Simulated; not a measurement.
# How long does MP2 take for AgPClF3?

AgPClF3 (SMILES F[P+](F)(F)[Ag-][Cl]) has 6 atoms, and is taken here as neutral and with spin multiplicity 3, which need not be its ground state. A run at the MP2/x2c-TZVPPall level (256 basis functions) took 4.3 min, on 4 threads of an Arm Neoverse V2. Every run below took under five minutes.

Neighbour distances: Ag–Cl 2.26 Å, Ag–P 2.27 Å, P–F 1.55 Å. Single point with forces, computed with an electronic-structure code. Settings: x2c-TZVPPall (256 functions); unrestricted. MP2 (27 frozen orbitals) took 4.3 min on 4 threads of an Arm Neoverse V2. Result: energy −6415.77520 hartree, correlation energy −1.77359 hartree.

Another geometry was used too. Neighbour distances: Ag–Cl 2.27 Å, Ag–P 2.26 Å, P–F 1.45 to 1.58 Å. The geometry need not be a minimum. Single point with forces, computed with an electronic-structure code. Settings: def2-mTZVP (134 functions); unrestricted; no search from other starts; scalar-relativistic; core potential. revPBE0-D3(BJ)-ATM took 20 s on 4 threads of an AMD EPYC. Result: energy −1250.15613 hartree, dipole 0.65 D.

The MP2/x2c-TZVPPall run was launched with `dft run in.yaml --threads 4 --pin off --events-out ev --progress --plain --max-ram 10444MiB`.

Each time is the wall time of a single run on a host shared with other jobs, which makes it rough. The program was a development build of December 2026, and later builds may differ in speed. Unless noted, its times include a search for a lower state from other starts. The results hold for the settings shown, and need not be converged.
